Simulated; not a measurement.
# The cost of calculations on Ga2BiP

The system is a crystal of composition Ga2BiP. A run at the HSE06 level (8 atoms, 4×4×4 k mesh) took 90 s, on one NVIDIA H100 GPU and 2 threads of an AMD EPYC 7R13 (Zen 3). Every run below took under five minutes.

Cell: 8 atoms, space group I-42d, edges of 7.158 Å, angles of 131.3°, 131.3° and 71.3°, 25.33 Å³ per atom. Single points with forces, stress and bands on a path, run with an electronic-structure code. Settings: no spin polarisation.
- PBE (plane waves to 420 eV with PAW; 6×6×6 mesh): 33 s on 2 threads of an AMD EPYC 7R13 (Zen 3); gap 0.16 eV, pressure 2.2 GPa, largest force 0.062 eV/Å
- r²SCAN (plane waves to 500 eV with PAW; 6×6×6 mesh; also fields on a grid): 37 s on 2 threads of an AMD EPYC 7R13 (Zen 3); gap 0.14 eV, pressure 0.0 GPa, largest force 0.000 eV/Å
- HSE06 (plane waves to 420 eV with PAW; 4×4×4 mesh): 90 s on one NVIDIA H100 GPU and 2 threads of an AMD EPYC 7R13 (Zen 3); gap 0.44 eV, pressure 0.1 GPa, largest force 0.056 eV/Å

No ratio to PBE is drawn for r²SCAN or HSE06, since the runs differ in hardware or settings.

Starting cell: 8 atoms, space group I-42d, edges of 7.243 Å, angles of 131.2°, 131.2° and 71.5°, 26.31 Å³ per atom. Relaxation of cell and atoms, computed with an electronic-structure code. Settings: plane waves to 500 eV with PAW; a 6×6×6 k mesh; no spin polarisation. r²SCAN took 1.8 min on 2 threads of an AMD EPYC 7R13 (Zen 3). Result: relaxed volume 25.33 Å³/atom, gap 0.14 eV.

The r²SCAN (relaxation) run was launched with `dft run input.yaml --threads 2 --pin off --max-ram 20275MiB --backend cpu --events-out ev --progress --plain --runs-dir out`.

Each time is the wall time of a single run on a host shared with other jobs, which makes it rough. Other jobs may have used the GPU too. The program was a development build of December 2026, and later builds may differ in speed. Gaps are read on the k mesh, which can miss the band edges. The results hold for the settings shown, and need not be converged.
